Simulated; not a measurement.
# The cost of calculations on C2H5BO

C2H5BO has 9 atoms, and is taken here as neutral and with spin multiplicity 1. A run at the CCSD(T)/def2-TZVPP level (194 basis functions) took 39 s, on 2 threads of an Intel Xeon Platinum 8223CL. Every run below took under a minute.

Neighbour distances include: C–O 1.27 Å, B–C 1.39 to 1.58 Å, O–H 0.97 Å, C–H 1.09 Å. Single points, run with an electronic-structure code. Settings: def2-TZVPP (194 functions). Each run used 2 threads of an Intel Xeon Platinum 8223CL.
- PBE-D4: 1.6 s; energy −179.05352 hartree
- r²SCAN-D4: 2.7 s; energy −179.17268 hartree
- B3LYP-D4: 2.5 s; energy −179.29600 hartree
- PBE0-D4: 2.1 s; energy −179.06428 hartree, HOMO–LUMO gap 4.82 eV
- ωB97M-V: 6.0 s; energy −179.19786 hartree
- CCSD(T) (4 frozen orbitals): 39 s; energy −178.89775 hartree, correlation energy −0.72560 hartree

At the same numerical settings on the same kind of machine, r²SCAN-D4 took about 1.6 times as long as PBE-D4, ωB97M-V about 3.6 times and CCSD(T) about 24 times.

The CCSD(T) run was launched with `dft run in.yaml --threads 2 --pin off --events-out ev --progress --plain --max-ram 4352MiB`.

Times are wall-clock times, each measured once on a host shared with other jobs, which makes it rough. The times of the program are those of a development build of December 2026. Unless noted, its times include a search for a lower state from other starts. The results hold for the settings shown, and need not be converged.
